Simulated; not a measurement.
# What HF and r²SCAN cost for C3H6CuF

C3H6CuF has 11 atoms, and is taken here as neutral and with spin multiplicity 1. A run at the r²SCAN-D4/def2-SVP level (117 basis functions) finished in 3.0 s, on 2 threads of an Arm Neoverse V1. Every run below took under ten seconds.

Neighbour distances include: Cu–C 1.93 to 1.96 Å, C–F 1.39 Å, C–C 1.50 to 1.52 Å, Cu–H 1.50 Å. Single points, run with an electronic-structure code. Each run used 2 threads of an Arm Neoverse V1.

| Method | Basis | Energy (hartree) | Wall time | Notes |
| --- | --- | --- | --- | --- |
| r²SCAN-D4 | def2-SVP (117 functions) | −1857.67123 | 3.0 s | no search from other starts |
| HF | STO-3G (44 functions) | −1833.95625 | 2.3 s |  |

No ratio is drawn from the two times, since the runs differ in settings.

The r²SCAN-D4/def2-SVP run was launched with `dft run input.yaml --threads 2 --pin off --max-ram 4350MiB --events-out events.jsonl --progress --plain --runs-dir runs`.

Each time is the wall time of a single run on a shared host, where other jobs can slow it. The program was a development build of December 2026, and later builds may differ in speed. Unless noted, its times include a search for a lower state from other starts. The results hold for the settings shown, and need not be converged.
